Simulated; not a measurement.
# Si3H7SBr at 3 levels of theory: results, times and hardware

Si3H7SBr (SMILES [SiH3][Si]([SiH3])(S)Br) has 12 atoms, and is taken here as neutral and with spin multiplicity 1. A run at the CCSD(T)/def2-SVP level (139 basis functions) finished in 13 s, on 2 threads of an Intel Xeon 6975P-C (Granite Rapids). Every run below took under a minute.

Neighbour distances include: Si–Br 2.26 Å, Si–S 2.18 Å, Si–Si 2.35 Å, S–H 1.37 Å. Single points, computed with an electronic-structure code. Hardware for each run: 2 threads of an Intel Xeon 6975P-C (Granite Rapids).

| Method | Basis | Energy (hartree) | Correlation energy (hartree) | Wall time | Notes |
| --- | --- | --- | --- | --- | --- |
| MP2 | def2-TZVPP (314 functions) | −3841.76662 | −0.82663 | 9.6 s | 29 frozen orbitals |
| CCSD(T) | def2-SVP (139 functions) | −3840.92730 | −0.75308 | 13 s | 29 frozen orbitals |

No cost ratio is given, since the runs differ in settings.

Another geometry was used too. Neighbour distances include: Si–Br 2.27 Å, Si–S 2.20 Å, Si–Si 2.34 Å, S–H 1.32 Å. Single point, computed with an electronic-structure code. Settings: def2-SVP (139 functions); no search from other starts. r²SCAN-D4 took 1.7 s on 2 threads of an Intel Xeon 6975P-C (Granite Rapids). Result: energy −3844.27774 hartree, HOMO–LUMO gap 4.42 eV.

The CCSD(T)/def2-SVP run was launched with `dft run input.yaml --threads 2 --pin off --max-ram 5220MiB --events-out events.jsonl --progress --plain --runs-dir runs`.

Each time is the wall time of a single run on a shared host, where other jobs can slow it. The program was a development build of December 2026, and later builds may differ in speed. Unless noted, its times include a search for a lower state from other starts. The results hold for the settings shown, and need not be converged.
